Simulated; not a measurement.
The cost of calculations on CH5GeO

CH5GeO has 8 atoms, and is taken here with a charge of +1 and with spin multiplicity 1. A run at the CCSD(T)/def2-TZVPP level (180 basis functions) took 64 s, on 2 threads of an Arm Neoverse V1.

Neighbour distances include: Ge–O 1.97 Å, Ge–C 1.75 Å, Ge–H 1.51 Å, O–H 0.97 Å. Single points, run with an electronic-structure code. Settings: def2-TZVPP (180 functions). Hardware for each run: 2 threads of an Arm Neoverse V1.

Method     Energy (hartree)  Correlation energy (hartree)  HOMO–LUMO gap (eV)  Wall time  Notes
PBE-D4     −2192.61158       –                             –                   2.1 s
r²SCAN-D4  −2192.98704       –                             –                   4.0 s
B3LYP-D4   −2193.11635       –                             –                   2.9 s
PBE0-D4    −2192.66726       –                             5.24                2.9 s
ωB97M-V    −2192.88954       –                             –                   9.0 s
CCSD(T)    −2191.44908       −0.70685                      –                   64 s       11 frozen orbitals

With matching settings and hardware, r²SCAN-D4 took about 2.0 times as long as PBE-D4, ωB97M-V about 4.4 times and CCSD(T) about 31 times.

The CCSD(T) run was launched with:
    dft run in.yaml --threads 2 --pin off --events-out ev --progress --plain --max-ram 4352MiB

Each time is the wall time of a single run on a host shared with other jobs, which makes it rough. The program was a development build of December 2026, and later builds may differ in speed. Unless noted, its times include a search for a lower state from other starts. Results belong to these settings; their convergence is not shown here.
